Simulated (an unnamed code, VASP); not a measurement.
# Si9O16 at 2 levels of theory: results, times and hardware

The system is a supercell of composition Si9O16. A relaxation of the atoms at the r²SCAN level (25 atoms, 2×2×2 k mesh) finished in 5.0 min in the unnamed code, on 2 threads of an Arm Neoverse V2.

Starting cell: 25 atoms, edges of 7.880, 7.802 and 7.242 Å, angles of 64°, 62° and 57.9°, 12.89 Å³ per atom. Relaxation of the atoms, computed with the unnamed code. Settings: plane waves to 500 eV with PAW (an earlier set); a 2×2×2 k mesh; no spin polarisation. r²SCAN took 5.0 min on 2 threads of an Arm Neoverse V2. Result: gap 2.07 eV.

Another structure of this composition, at the start: 25 atoms, edges of 5.872, 5.872 and 5.318 Å, angles of 90°, 7.33 Å³ per atom. Relaxation of the atoms, run with VASP 6.6.1. Settings: plane waves to 520 eV with PAW (O, Si); a 2×2×2 k mesh; no spin polarisation; PBE. Result: gap 2.44 eV.

A busy host probably lengthened the run of PBE.

The r²SCAN run was launched with `dft run input.yaml --threads 2 --pin off --max-ram 5120MiB --backend cpu --events-out ev --progress --plain --runs-dir out`.

Each time is the wall time of a single run on a shared host, where other jobs can slow it. The unnamed code was a development build of December 2026, and later builds may differ in speed. Gaps lie between the cell's highest filled and lowest empty level on the k mesh. The results hold for the settings shown, and need not be converged.
